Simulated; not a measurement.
# How long does HSE06 take for Si23O48?

The system is a supercell of composition Si23O48 with a charge of −3 per cell. A run at the HSE06 level (71 atoms, 1×1×1 shifted k mesh) took 21 min, on 7 threads of an Arm Neoverse V2.

Cell: 71 atoms, edges of 10.042, 10.042 and 11.019 Å, angles of 90°, 90° and 120°, 13.55 Å³ per atom. Single points with forces, computed with an electronic-structure code. Settings: spin-polarised; total moment held. Each run used one NVIDIA H100 GPU and 4 threads of an AMD EPYC 7R13 (Zen 3).
- PBE (plane waves to 420 eV with PAW (an earlier set); 2×2×2 shifted mesh; started from an earlier run; also populations, field gradients and analysis of states): 14 s; gap 0.09 eV, largest force 0.047 eV/Å, net moment 1.00 μB
- r²SCAN (plane waves to 500 eV with PAW (an earlier set); 1×1×1 mesh): 4.5 s; gap 0.15 eV, largest force 0.541 eV/Å, net moment 1.00 μB

No ratio is drawn from the two times, since the runs differ in settings.

Another structure of this composition: 71 atoms, edges of 9.902, 9.902 and 10.886 Å, angles of 90°, 90° and 120°, 13.02 Å³ per atom. Single point with forces, populations and analysis of states, computed with an electronic-structure code. Settings: plane waves to 420 eV with PAW; a 1×1×1 shifted k mesh; spin-polarised; symmetry off. HSE06 took 21 min on 7 threads of an Arm Neoverse V2. Result: gap 0.55 eV, largest force 0.584 eV/Å, net moment 1.00 μB.

The forces show that the atoms are well away from equilibrium.

The HSE06 run was launched with `dft run in.yaml --threads 7 --pin off --max-ram 26600MiB --runs-dir r --events-out ev --progress --plain`.

Each time is the wall time of a single run on a host shared with other jobs, which makes it rough. Other jobs may have used the GPU too. The times of the program are those of a development build of December 2026. With spin, its times can include a search for a lower state. Gaps lie between the cell's highest filled and lowest empty level on the k mesh. The 1×1×1 mesh is coarse, and a denser one would cost more. The results hold for the settings shown, and need not be converged.
